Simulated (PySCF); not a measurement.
# C4H10N2OSi2: results and run times by method

C4H10N2OSi2 (SMILES Cc1cc(N([SiH3])[SiH3])on1) has 19 atoms, and is taken here as neutral and with spin multiplicity 1. An NMR calculation at the PBE0/pcSseg-1 level (217 basis functions) took 84 s in PySCF, on 1 thread of an Arm Neoverse N1.

Neighbour distances include: Si–N 1.77 to 1.78 Å, N–O 1.38 Å, C–O 1.34 Å, C–N 1.31 to 1.37 Å. NMR calculations, computed with PySCF 2.14.0 (with in-house routines). Settings: pcSseg-1 (217 functions); density fitting. Each run used 1 thread of an Arm Neoverse N1.
- PBE0 (continuum solvent, cyclohexane; also field gradients): 84 s; mean C shielding 74.4 ppm, mean H shielding 27.15 ppm, HOMO–LUMO gap 6.56 eV
- ωB97X-D: 1.7 min; mean C shielding 73.8 ppm, mean H shielding 27.35 ppm, HOMO–LUMO gap 10.03 eV

No ratio is drawn from the two times, since the runs differ in settings.

Times are wall-clock times, each measured once on a shared host, where other jobs can slow it. The results hold for the settings shown, and need not be converged.
